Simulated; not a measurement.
# C2H7BSi: results and run times by method

C2H7BSi has 11 atoms, and is taken here with a charge of +1 and with spin multiplicity 2. A run at the r²SCAN0/pcseg-2 level (222 basis functions) finished in 67 s, on 2 threads of an Arm Neoverse V2. Every run below took under five minutes.

Neighbour distances include: Si–C 1.85 to 1.93 Å, C–C 1.52 Å, B–C 1.50 Å, Si–H 1.47 to 1.48 Å. Single points with forces, computed with an electronic-structure code. Settings: unrestricted. Hardware for each run: 2 threads of an Arm Neoverse V2.

| Method | Basis | Energy (hartree) | Wall time |
| --- | --- | --- | --- |
| revPBE-D3(BJ) | def2-TZVP (172 functions) | −394.35491 | 23 s |
| r²SCAN0 | pcseg-2 (222 functions) | −394.31949 | 67 s |

No ratio is drawn from the two times, since the runs differ in settings.

Another geometry was used too. Neighbour distances include: Si–C 1.92 to 2.16 Å, C–C 1.48 Å, B–C 1.52 Å, Si–H 1.45 Å. Single point, run with an electronic-structure code. Settings: def2-SVP (95 functions); unrestricted; no search from other starts. r²SCAN-D4 took 3.6 s on 2 threads of an Arm Neoverse V1. Result: energy −394.12391 hartree.

The r²SCAN0/pcseg-2 run was launched with `dft run in.yaml --threads 2 --pin off --events-out ev --progress --plain --max-ram 4352MiB`.

Times are wall-clock times, each measured once on a host shared with other jobs, which makes it rough. The times of the program are those of a development build of December 2026. Unless noted, its times include a search for a lower state from other starts. The results hold for the settings shown, and need not be converged.
